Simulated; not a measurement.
# The cost of calculations on LaB12

LaB12 has 13 atoms, and is taken here with a charge of +1 and with spin multiplicity 1. A run at the PBE0-D4/def2-TZVP level (412 basis functions) took 16 s, on 4 threads of an Arm Neoverse V2. Every run below took under a minute.

Neighbour distances: La–B 2.48 to 3.41 Å, B–B 1.56 to 1.91 Å. Single points, run with an electronic-structure code. Settings: def2-TZVP (412 functions); no search from other starts; core potential. Hardware for each run: 4 threads of an Arm Neoverse V2.

| Method | Energy (hartree) | HOMO–LUMO gap (eV) | Wall time | Notes |
| --- | --- | --- | --- | --- |
| PBE-D4 | −329.01127 | 0.75 | 9.0 s | started from an earlier run |
| r²SCAN-D4 | −329.25931 | 0.93 | 19 s | started from an earlier run |
| PBE0-D4 | −329.02261 | 2.15 | 16 s |  |

No ratio to PBE-D4 is drawn for r²SCAN-D4 or PBE0-D4, because of different settings or a start from an earlier run.

The PBE0-D4 run was launched with `dft run in.yaml --threads 4 --pin off --events-out ev --progress --plain --max-ram 6963MiB`.

Each time is the wall time of a single run on a shared host, where other jobs can slow it. The times of the program are those of a development build of December 2026. Results belong to these settings; their convergence is not shown here.
